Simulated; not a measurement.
# Timings for TiSiO4: PBE, HSE06 and more

The system is a crystal of composition TiSiO4. A run at the HSE06 level (6 atoms, 6×6×6 k mesh) took 1.9 min, on one NVIDIA H100 GPU and 2 threads of an AMD EPYC 7R13 (Zen 3).

Cell: 6 atoms, space group I-4m2, edges of 5.292 Å, angles of 140.3°, 140.3° and 57.5°, 10.01 Å³ per atom. Single points with forces, stress and bands on a path, computed with an electronic-structure code. Settings: no spin polarisation.
- PBE (plane waves to 420 eV with PAW; 10×10×10 mesh): 8.3 s on 2 threads of an AMD EPYC 7R13 (Zen 3); gap 2.11 eV, pressure 6.4 GPa, largest force 0.133 eV/Å
- r²SCAN (plane waves to 500 eV with PAW; 10×10×10 mesh): 15 s on 2 threads of an AMD EPYC 7R13 (Zen 3); gap 2.45 eV, pressure 0.0 GPa, largest force 0.002 eV/Å
- HSE06 (plane waves to 420 eV with PAW; 6×6×6 mesh; also fields on a grid): 1.9 min on one NVIDIA H100 GPU and 2 threads of an AMD EPYC 7R13 (Zen 3); gap 3.62 eV, pressure −2.1 GPa, largest force 0.228 eV/Å
- PBE0 (plane waves to 420 eV with PAW; 6×6×6 mesh): 2.4 min on one NVIDIA H100 GPU and 2 threads of an AMD EPYC 7R13 (Zen 3); gap 4.39 eV, pressure −2.2 GPa, largest force 0.230 eV/Å

No ratio to PBE is drawn for r²SCAN, HSE06 or PBE0, since the runs differ in hardware or settings.

Starting cell: 6 atoms, space group I-4m2, edges of 5.351 Å, angles of 140.4°, 140.4° and 57.3°, 10.30 Å³ per atom. Relaxations of cell and atoms, computed with an electronic-structure code. Settings: a 10×10×10 k mesh; no spin polarisation. Each run used 2 threads of an AMD EPYC 7R13 (Zen 3).
- PBEsol (plane waves to 420 eV with PAW): 38 s; relaxed volume 10.03 Å³/atom, gap 2.15 eV
- r²SCAN (plane waves to 500 eV with PAW; also fields on a grid): 93 s; relaxed volume 10.01 Å³/atom, gap 2.45 eV

No cost ratio is given, since the runs differ in settings.

The r²SCAN (relaxation) run was launched with `dft run input.yaml --threads 2 --pin off --max-ram 29491MiB --backend cpu --events-out ev --progress --plain --runs-dir out`.

Each time is the wall time of a single run on a shared host, where other jobs can slow it. Other jobs may have used the GPU too. The program was a development build of December 2026, and later builds may differ in speed. Gaps are read on the k mesh, which can miss the band edges. Results belong to these settings; their convergence is not shown here.
